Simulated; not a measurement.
# The cost of calculations on Al2BP3

The system is a crystal of composition Al2BP3. A run at the HSE06 level (6 atoms, 6×6×6 k mesh) needed 3.6 min, on 4 threads of an Arm Neoverse V1.

Cell: 6 atoms, space group Imm2, edges of 6.345 Å, angles of 147°, 60.3° and 131°, 17.34 Å³ per atom. Single points with forces, stress and bands on a path, run with an electronic-structure code. Settings: no spin polarisation. Each run used 4 threads of an Arm Neoverse V1.

| Method | Basis | k mesh | Gap (eV) | Pressure (GPa) | Largest force (eV/Å) | Wall time | Notes |
| --- | --- | --- | --- | --- | --- | --- | --- |
| PBE | PAW, 420 eV | 8×8×8 | 0.92 | 1.2 | 0.166 | 8.7 s |  |
| r²SCAN | PAW, 500 eV | 8×8×8 | 1.20 | 0.0 | 0.005 | 19 s | also fields on a grid |
| HSE06 | PAW, 420 eV | 6×6×6 | 1.59 | −0.6 | 0.137 | 3.6 min |  |
| PBE0 | PAW, 420 eV | 6×6×6 | 2.26 | −0.7 | 0.131 | 3.7 min | also fields on a grid |

No ratio to PBE is drawn for r²SCAN, HSE06 or PBE0, since the runs differ in settings.

Starting cell: 6 atoms, space group Imm2, edges of 6.369 Å, angles of 147°, 60.3° and 131°, 17.53 Å³ per atom. Relaxation of cell and atoms, computed with an electronic-structure code. Settings: plane waves to 500 eV with PAW; an 8×8×8 k mesh; no spin polarisation. r²SCAN took 51 s on 4 threads of an Arm Neoverse V1. Result: relaxed volume 17.34 Å³/atom, gap 1.20 eV.

The HSE06 run was launched with `dft run input.yaml --threads 4 --pin off --max-ram 6451MiB --backend cpu --events-out ev --progress --plain --runs-dir out`.

Each time is the wall time of a single run on a shared host, where other jobs can slow it. The times of the program are those of a development build of December 2026. Gaps are read on the k mesh, which can miss the band edges. The results hold for the settings shown, and need not be converged.
